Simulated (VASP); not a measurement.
# Timings for In: PBEsol and r²SCAN

The system is a crystal of composition In. A relaxation of cell and atoms at the r²SCAN level (1 atom, 21×21×18 k mesh) took 79 min in VASP, with 1 MPI rank on a virtual AMD Turin.

Starting cell: 1 atom, space group P6/mmm, edges of 3.212, 3.212 and 3.002 Å, angles of 90°, 90° and 120°, 26.82 Å³ per atom. Relaxations of cell and atoms, computed with VASP 6.6.1. Settings: a 21×21×18 k mesh; no spin polarisation.
- PBEsol (plane waves to 600 eV with PAW (In_d)): 5.0 min with 1 MPI rank on an Intel Xeon Platinum 8259CL (Cascade Lake); relaxed volume 26.34 Å³/atom, no gap
- r²SCAN (plane waves to 550 eV with PAW (In_d)): 79 min with 1 MPI rank on a virtual AMD Turin; relaxed volume 27.10 Å³/atom, no gap

No ratio is drawn from the two times, since the runs differ in hardware and settings. The time of r²SCAN includes a first relaxation with PBE, which took 7.3 min. A busy host probably lengthened the run of r²SCAN.

Each step of the r²SCAN run was launched with `mpirun -np 1 vasp_std > vasp.out`.

Times are wall-clock times, each measured once on a host shared with other jobs, which makes it rough. Results belong to these settings; their convergence is not shown here.
